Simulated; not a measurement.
# How long does r²SCAN take for C4H4N2O?

C4H4N2O (SMILES O=CC1=NCC=N1) has 11 atoms, and is taken here as neutral and with spin multiplicity 1. A run at the r²SCAN-D4/def2-SVP level (118 basis functions) took 1.0 s, on 2 threads of an AMD EPYC 9R45 (Zen 5). Every run below took under ten seconds.

Neighbour distances: C–O 1.20 Å, C–N 1.28 to 1.43 Å, C–C 1.47 to 1.50 Å, C–H 1.07 to 1.11 Å. Single points, run with an electronic-structure code. Each run used 2 threads of an AMD EPYC 9R45 (Zen 5).

| Method | Basis | Energy (hartree) | Wall time | Notes |
| --- | --- | --- | --- | --- |
| r²SCAN-D4 | def2-SVP (118 functions) | −339.06845 | 1.0 s | no search from other starts |
| HF | STO-3G (39 functions) | −333.19109 | 0.14 s |  |

No cost ratio is given, since the runs differ in settings.

The r²SCAN-D4/def2-SVP run was launched with `dft run input.yaml --threads 2 --pin off --max-ram 4350MiB --events-out events.jsonl --progress --plain --runs-dir runs`.

Each time is the wall time of a single run on a host shared with other jobs, which makes it rough. The times of the program are those of a development build of December 2026. Unless noted, its times include a search for a lower state from other starts. Results belong to these settings; their convergence is not shown here.
